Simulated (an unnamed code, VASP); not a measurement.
# How long does HSE06 take for C3N4?

The system is a crystal of composition C3N4. A run at the HSE06 level (14 atoms, 6×6×6 k mesh) took 2.1 min in the unnamed code, on one NVIDIA H100 GPU and 2 threads of an AMD EPYC 7R13 (Zen 3).

Cell: 14 atoms, space group P6_3/m, edges of 6.415, 6.415 and 2.411 Å, angles of 90°, 90° and 120°, 6.14 Å³ per atom. Single points with forces, stress and bands on a path, run with the unnamed code. Settings: no spin polarisation. Each run used one NVIDIA H100 GPU and 2 threads of an AMD EPYC 7R13 (Zen 3).
- PBE (plane waves to 420 eV with PAW; 6×6×10 mesh): 8.3 s; gap 3.30 eV, pressure 6.1 GPa, largest force 0.037 eV/Å
- r²SCAN (plane waves to 500 eV with PAW; 6×6×10 mesh; also fields on a grid): 7.0 s; gap 3.81 eV, pressure 0.0 GPa, largest force 0.004 eV/Å
- HSE06 (plane waves to 420 eV with PAW; 6×6×6 mesh): 2.1 min; gap 5.05 eV, pressure −6.3 GPa, largest force 0.066 eV/Å
- PBE0 (plane waves to 420 eV with PAW; 6×6×6 mesh): 1.7 min; gap 5.83 eV, pressure −6.3 GPa, largest force 0.070 eV/Å

No ratio to PBE is drawn for r²SCAN, HSE06 or PBE0, since the runs differ in settings.

Starting cell: 14 atoms, space group P6_3/m, edges of 6.448, 6.448 and 2.422 Å, angles of 90°, 90° and 120°, 6.23 Å³ per atom. Relaxations of cell and atoms, computed with VASP 6.6.1. Settings: a 6×6×10 k mesh; no spin polarisation. Each one ran with 1 MPI rank on an AMD EPYC (Zen 5).
- PBEsol (plane waves to 600 eV with PAW (C, N)): relaxed volume 6.13 Å³/atom, gap 3.13 eV
- r²SCAN (plane waves to 660 eV with PAW (C, N)): relaxed volume 6.16 Å³/atom, gap 3.77 eV

Each step of the r²SCAN (VASP) run was launched with `mpirun -np 1 vasp_std > vasp.out`.

Each time is the wall time of a single run on a shared host, where other jobs can slow it. Other jobs may have used the GPU too. The unnamed code was a development build of December 2026, and later builds may differ in speed. Gaps are read on the k mesh, which can miss the band edges. Results belong to these settings; their convergence is not shown here.
